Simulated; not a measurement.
# How long does r²SCAN take for C2H7BMg?

C2H7BMg has 11 atoms, and is taken here as neutral and with spin multiplicity 1. A run at the r²SCAN-D4/def2-SVP level (95 basis functions) needed 1.8 s, on 2 threads of an Arm Neoverse V1.

Neighbour distances include: Mg–C 2.23 Å, Mg–B 2.28 Å, C–C 1.21 Å, B–C 1.58 Å. No bond of normal length joins C2H5BMg, H and H, which come within 0.82 Å. Single points, computed with an electronic-structure code. Each one ran with 2 threads of an Arm Neoverse V1.

| Method | Basis | Energy (hartree) | Wall time | Notes |
| --- | --- | --- | --- | --- |
| r²SCAN-D4 | def2-SVP (95 functions) | −304.99278 | 1.8 s | no search from other starts |
| HF | STO-3G (31 functions) | −300.23849 | 0.12 s |  |

No ratio is drawn from the two times, since the runs differ in settings.

The r²SCAN-D4/def2-SVP run was launched with `dft run input.yaml --threads 2 --pin off --max-ram 4350MiB --events-out events.jsonl --progress --plain --runs-dir runs`.

Each time is the wall time of a single run on a shared host, where other jobs can slow it. The times of the program are those of a development build of December 2026. Unless noted, its times include a search for a lower state from other starts. The results hold for the settings shown, and need not be converged.
